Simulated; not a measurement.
# How long does CCSD(T) take for C2F6?

C2F6 has 8 atoms, and is taken here with a charge of +1 and with spin multiplicity 2. A run at the CCSD(T)/def2-TZVPP level (248 basis functions) needed 35 s, on one NVIDIA H100 GPU and 2 threads of an AMD EPYC 7R13 (Zen 3).

Neighbour distances: C–F 1.33 Å, C–C 1.55 Å. Single points, run with an electronic-structure code. Settings: unrestricted.

| Method | Basis | Energy (hartree) | Correlation energy (hartree) | Wall time | Hardware | Notes |
| --- | --- | --- | --- | --- | --- | --- |
| PBE-D4 | def2-TZVPP (248 functions) | −674.46499 | – | 35 s | 2 threads, AMD EPYC 7R13 (Zen 3) |  |
| r²SCAN-D4 | def2-TZVPP (248 functions) | −674.81717 | – | 49 s | 2 threads, AMD EPYC 7R13 (Zen 3) |  |
| B3LYP-D4 | def2-TZVPP (248 functions) | −675.07468 | – | 13 s | 2 threads, AMD EPYC 7R13 (Zen 3) |  |
| PBE0-D4 | def2-TZVPP (248 functions) | −674.43024 | – | 12 s | 2 threads, AMD EPYC 7R13 (Zen 3) |  |
| ωB97M-V | def2-TZVPP (248 functions) | −674.91662 | – | 31 s | 2 threads, AMD EPYC 7R13 (Zen 3) |  |
| B2PLYP | def2-TZVPP (248 functions) | −674.69287 | – | 17 s | 2 threads, AMD EPYC 7R13 (Zen 3) | 8 frozen orbitals |
| MP2 | def2-QZVPP (456 functions) | −674.13544 | −1.96948 | 24 s | 1 × NVIDIA H100 + 2 threads, AMD EPYC 7R13 (Zen 3) | 8 frozen orbitals |
| CCSD(T) | def2-TZVPP (248 functions) | −674.00494 | −1.86859 | 35 s | 1 × NVIDIA H100 + 2 threads, AMD EPYC 7R13 (Zen 3) | 8 frozen orbitals |

No ratio to PBE-D4/def2-TZVPP is drawn for the higher levels, because of different hardware or settings or searches for a lower state. A busy host probably lengthened the runs of MP2/def2-QZVPP and CCSD(T)/def2-TZVPP.

The CCSD(T)/def2-TZVPP run was launched with `dft run in.yaml --threads 2 --pin off --events-out ev --progress --plain --max-ram 32768MiB --backend cuda --devices 0, --max-vram 18GiB`.

Times are wall-clock times, each measured once on a shared host, where other jobs can slow it. Other jobs may have used the GPU too. The times of the program are those of a development build of December 2026. Unless noted, its times include a search for a lower state from other starts. Results belong to these settings; their convergence is not shown here.
